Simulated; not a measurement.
# Timings for C3H8GeO3: HF and r²SCAN

C3H8GeO3 (SMILES C[O][GeH2][O]CC=O) has 15 atoms, and is taken here as neutral and with spin multiplicity 1. A run at the r²SCAN-D4/def2-SVP level (156 basis functions) finished in 2.4 s, on 4 threads of an Arm Neoverse V1. Every run below took under ten seconds.

Neighbour distances include: Ge–O 1.74 to 1.79 Å, C–O 1.20 to 1.41 Å, C–C 1.50 Å, Ge–H 1.49 to 1.51 Å. Single points, computed with an electronic-structure code. Each run used 4 threads of an Arm Neoverse V1.

| Method | Basis | Energy (hartree) | Wall time | Notes |
| --- | --- | --- | --- | --- |
| r²SCAN-D4 | def2-SVP (156 functions) | −2421.09484 | 2.4 s | no search from other starts |
| HF | STO-3G (56 functions) | −2390.14897 | 0.30 s |  |

No cost ratio is given, since the runs differ in settings.

The r²SCAN-D4/def2-SVP run was launched with `dft run input.yaml --threads 4 --pin off --max-ram 7830MiB --events-out events.jsonl --progress --plain --runs-dir runs`.

Times are wall-clock times, each measured once on a host shared with other jobs, which makes it rough. The times of the program are those of a development build of December 2026. Unless noted, its times include a search for a lower state from other starts. The results hold for the settings shown, and need not be converged.
